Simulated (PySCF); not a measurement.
# How long does B3LYP take for C4H7NSi?

C4H7NSi (SMILES C=N[SiH2]C#CC) has 13 atoms, and is taken here as neutral and with spin multiplicity 1. An NMR calculation at the B3LYP/pcSseg-1 level (144 basis functions) took 12 s in PySCF, on 1 thread of an Arm Neoverse V2. Every run below took under a minute.

Neighbour distances include: Si–N 1.76 Å, Si–C 1.83 Å, C–N 1.26 Å, C–C 1.22 to 1.45 Å. NMR calculations, run with PySCF 2.14.0 (with in-house routines). Settings: pcSseg-1 (144 functions); density fitting. Hardware for each run: 1 thread of an Arm Neoverse V2.
- KT2: 16 s; mean C shielding 96.1 ppm, mean H shielding 26.38 ppm, HOMO–LUMO gap 4.01 eV
- PBE: 16 s; mean C shielding 87.0 ppm, mean H shielding 26.32 ppm, HOMO–LUMO gap 3.79 eV
- B3LYP: 12 s; mean C shielding 86.0 ppm, mean H shielding 26.66 ppm, HOMO–LUMO gap 5.85 eV

At the same numerical settings on the same kind of machine, B3LYP took about 0.74 times as long as PBE. A ratio under one can come from fewer iterations or a quieter host.

Times are wall-clock times, each measured once on a host shared with other jobs, which makes it rough. The results hold for the settings shown, and need not be converged.
